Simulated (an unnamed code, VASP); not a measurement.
How long does r²SCANh take for PtB?

The system is a periodic cell of composition PtB. A relaxation of cell and atoms at the r²SCANh level (2 atoms, 6×6×6 k mesh) finished in 81 min in VASP, with 1 MPI rank on an Intel Xeon Platinum 8488C (Sapphire Rapids).

Starting cell: 2 atoms, edges of 3.204 Å, angles of 119.6°, 119.6° and 90.7°, 11.69 Å³ per atom. Relaxations of cell and atoms, run with VASP 6.6.1. Settings: no spin polarisation.

Method   Basis                k mesh    Relaxed volume (Å³/atom)  Gap (eV)  Wall time  Hardware                                                 Notes
PBE      PAW (B, Pt), 600 eV  12×12×12  11.65                     none      2.5 min    1 MPI rank, Intel Xeon Platinum 8375C (Ice Lake)
r²SCAN   PAW (B, Pt), 600 eV  12×12×12  11.55                     none      15 min     1 MPI rank, Intel Xeon Platinum 8488C (Sapphire Rapids)
HF       PAW (B, Pt), 500 eV  6×6×6     11.75                     none      2.2 h      1 MPI rank, AMD EPYC (Zen 5)
r²SCANh  PAW (B, Pt), 600 eV  6×6×6     11.37                     none      81 min     1 MPI rank, Intel Xeon Platinum 8488C (Sapphire Rapids)  PRECFOCK = Fast

No ratio to PBE is drawn for r²SCAN or r²SCANh, since the runs differ in hardware and settings. The cell relaxes to 11.55 Å³ per atom with r²SCAN, against 11.65 with PBE. The time of HF includes a first relaxation with PBE, which took 23 s. The time of r²SCANh includes a first step with PBE, which took 8.6 s.

The cell is the same as at the start above. Single points with forces and stress, run with the unnamed code. Settings: no spin polarisation.

Method   Basis              k mesh  Gap (eV)  Pressure (GPa)  Notes
PBE      all-electron LAPW  7×7×7   none      −0.1
r²SCANh  PAW, 500 eV        6×6×6   none      −7.2            also fields on a grid

Each step of the r²SCANh (VASP) run was launched with:
    mpirun -np 1 vasp_std > vasp.out

Times are wall-clock times, each measured once on a host shared with other jobs, which makes it rough. The unnamed code was a development build of December 2026. The 6×6×6 mesh is coarse, and a denser one would cost more. Results belong to these settings; their convergence is not shown here.
